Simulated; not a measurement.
The cost of calculations on C3H6Cl

C3H6Cl (SMILES [CH2]C(C)Cl) has 10 atoms, and is taken here as neutral and with spin multiplicity 2. A run at the r²SCAN-D4/def2-SVP level (90 basis functions) took 3.0 s, on 2 threads of an Arm Neoverse V2.

Neighbour distances: C–Cl 1.93 Å, C–C 1.43 to 1.51 Å, C–H 1.07 to 1.09 Å. Single points, computed with an electronic-structure code. Settings: unrestricted. Each run used 2 threads of an Arm Neoverse V2.

Method     Basis                    Energy (hartree)  Wall time  Notes
r²SCAN-D4  def2-SVP (90 functions)  −577.73805        3.0 s      no search from other starts
HF         STO-3G (30 functions)    −570.23854        0.14 s

No ratio is drawn from the two times, since the runs differ in settings.

The r²SCAN-D4/def2-SVP run was launched with:
    dft run input.yaml --threads 2 --pin off --max-ram 4350MiB --events-out events.jsonl --progress --plain --runs-dir runs

Times are wall-clock times, each measured once on a shared host, where other jobs can slow it. The times of the program are those of a development build of December 2026. Unless noted, its times include a search for a lower state from other starts. Results belong to these settings; their convergence is not shown here.
